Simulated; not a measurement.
# CH8O4Si2 at 8 levels of theory: results, times and hardware

CH8O4Si2 (SMILES C[SiH](O)O[SiH](O)O) has 15 atoms, and is taken here as neutral and with spin multiplicity 1. A run at the CCSD(T)/def2-TZVPP level (351 basis functions) finished in 10 s, on one NVIDIA H100 GPU and 2 threads of an AMD EPYC 7R13 (Zen 3). Every run below took under a minute.

Neighbour distances include: Si–O 1.61 to 1.65 Å, Si–C 1.85 Å, Si–H 1.48 to 1.49 Å, O–H 0.96 Å. Single points, computed with an electronic-structure code. Each run used one NVIDIA H100 GPU and 2 threads of an AMD EPYC 7R13 (Zen 3).

| Method | Basis | Energy (hartree) | Correlation energy (hartree) | HOMO–LUMO gap (eV) | Dipole (D) | Wall time | Notes |
| --- | --- | --- | --- | --- | --- | --- | --- |
| PBE-D4 | def2-TZVPP (351 functions) | −922.58441 | – | 6.45 | 2.41 | 3.6 s | also forces |
| r²SCAN-D4 | def2-TZVPP (351 functions) | −923.04504 | – | 7.49 | 2.46 | 4.9 s | also forces |
| PBE0-D4 | def2-TZVPP (351 functions) | −922.65288 | – | 8.79 | – | 2.0 s |  |
| ωB97M-V | def2-TZVPP (351 functions) | −923.11384 | – | 12.51 | 2.51 | 4.1 s | also forces |
| ωB97X-V | def2-TZVPP (351 functions) | −923.05668 | – | 13.13 | – | 3.1 s |  |
| B2PLYP | def2-TZVPP (351 functions) | −922.79720 | – | – | – | 3.8 s | 15 frozen orbitals |
| MP2 | def2-QZVPP (665 functions) | −921.83787 | −1.47766 | – | – | 3.8 s | 15 frozen orbitals |
| CCSD(T) | def2-TZVPP (351 functions) | −921.78045 | −1.45656 | – | – | 10 s | 15 frozen orbitals |

No ratio to PBE-D4/def2-TZVPP is drawn for the higher levels, because of different settings or a GPU on a shared host.

The CCSD(T)/def2-TZVPP run was launched with `dft run in.yaml --threads 2 --pin off --events-out ev --progress --plain --max-ram 31744MiB --backend cuda --devices 0, --max-vram 18GiB`.

Times are wall-clock times, each measured once on a shared host, where other jobs can slow it. Other jobs may have used the GPU too. The program was a development build of December 2026, and later builds may differ in speed. Unless noted, its times include a search for a lower state from other starts. The results hold for the settings shown, and need not be converged.
